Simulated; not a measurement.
# The cost of calculations on CH2LiN

CH2LiN has 5 atoms, and is taken here as neutral and with spin multiplicity 1. A run at the r²SCAN-D4/def2-SVP level (47 basis functions) finished in 1.2 s, on 1 thread of an Arm Neoverse V1. Every run below took under ten seconds.

Neighbour distances: C–N 1.16 Å, Li–C 2.10 Å, N–H 1.00 Å, Li–H 1.38 Å. Single points, computed with an electronic-structure code. Each run used 1 thread of an Arm Neoverse V1.
- r²SCAN-D4 (def2-SVP, 47 functions; no search from other starts): 1.2 s; energy −101.32601 hartree
- HF (STO-3G, 17 functions): 0.08 s; energy −99.53950 hartree

No ratio is drawn from the two times, since the runs differ in settings.

The r²SCAN-D4/def2-SVP run was launched with `dft run input.yaml --threads 1 --pin off --max-ram 2610MiB --events-out events.jsonl --progress --plain --runs-dir runs`.

Each time is the wall time of a single run on a host shared with other jobs, which makes it rough. The program was a development build of December 2026, and later builds may differ in speed. Unless noted, its times include a search for a lower state from other starts. Results belong to these settings; their convergence is not shown here.
